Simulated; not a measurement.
VO2: results and run times by method

The system is a crystal of composition VO2. A run at the r²SCAN level (12 atoms, 4×12×8 k mesh) took 43 s, on 4 threads of an AMD EPYC 9R45 (Zen 5). Every run below took under a minute.

Cell: 12 atoms, space group Pnma, edges of 9.390, 2.930 and 4.890 Å, angles of 90°, 11.21 Å³ per atom. Single points with forces, stress, populations and field gradients, computed with an electronic-structure code. Settings: a 4×12×8 k mesh; spin-polarised. Each run used 4 threads of an AMD EPYC 9R45 (Zen 5).

Method  Basis        Gap (eV)  Pressure (GPa)  Largest force (eV/Å)  Net moment (μB)  Wall time  Notes
LDA     PAW, 420 eV  none      −15.4           0.628                 4.00             18 s       also fields on a grid
PBEsol  PAW, 420 eV  none      −9.6            0.311                 4.00             19 s       also fields on a grid
r²SCAN  PAW, 500 eV  none      −7.9            0.286                 4.00             43 s

No ratio to LDA is drawn for r²SCAN, since the runs differ in settings.

The r²SCAN run was launched with:
    dft run input.yaml --threads 4 --pin off --max-ram 8192MiB --backend cpu --events-out ev --progress --plain --runs-dir out

Times are wall-clock times, each measured once on a shared host, where other jobs can slow it. The program was a development build of December 2026, and later builds may differ in speed. With spin, its times can include a search for a lower state. The results hold for the settings shown, and need not be converged.
